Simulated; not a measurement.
# ZrSe2 at 10 levels of theory: results, times and hardware

ZrSe2 has 3 atoms, and is taken here with a charge of +1 and with spin multiplicity 4, which need not be its ground state. A run at the CCSD(T)/def2-TZVP level (136 basis functions) needed 12 s, on 4 threads of an Intel Xeon Platinum 8559C (Emerald Rapids), building on an earlier run.

Neighbour distances: Zr–Se 2.60 Å, Se–Se 2.26 Å. Single points, computed with an electronic-structure code. Settings: def2-TZVP (136 functions); unrestricted; no search from other starts; core potential; started from an earlier run. Each run used 4 threads of an Intel Xeon Platinum 8559C (Emerald Rapids).

| Method | Energy (hartree) | Correlation energy (hartree) | Wall time | Notes |
| --- | --- | --- | --- | --- |
| LDA | −4842.94747 | – | 0.80 s |  |
| PBE-D4 | −4849.20318 | – | 1.4 s |  |
| B97M-V | −4849.03232 | – | 10 s |  |
| r²SCAN-D4 | −4849.90537 | – | 5.5 s |  |
| HF | −4846.02556 | – | 1.8 s |  |
| B3LYP-D4 | −4849.98747 | – | 3.2 s |  |
| PBE0-D4 | −4849.32905 | – | 3.2 s |  |
| ωB97X-V | −4849.41071 | – | 8.0 s |  |
| RPA@PBE | −4847.09269 | −1.13103 | 1.9 s | 18 frozen orbitals |
| CCSD(T) | −4846.80786 | −0.78231 | 12 s | 18 frozen orbitals |

No ratio to PBE-D4 is drawn for the higher levels, because of different settings or a start from an earlier run.

The CCSD(T) run was launched with `dft run in.yaml --threads 4 --pin off --events-out ev --progress --plain --max-ram 3916MiB`.

Times are wall-clock times, each measured once on a host shared with other jobs, which makes it rough. The times of the program are those of a development build of December 2026. Results belong to these settings; their convergence is not shown here.
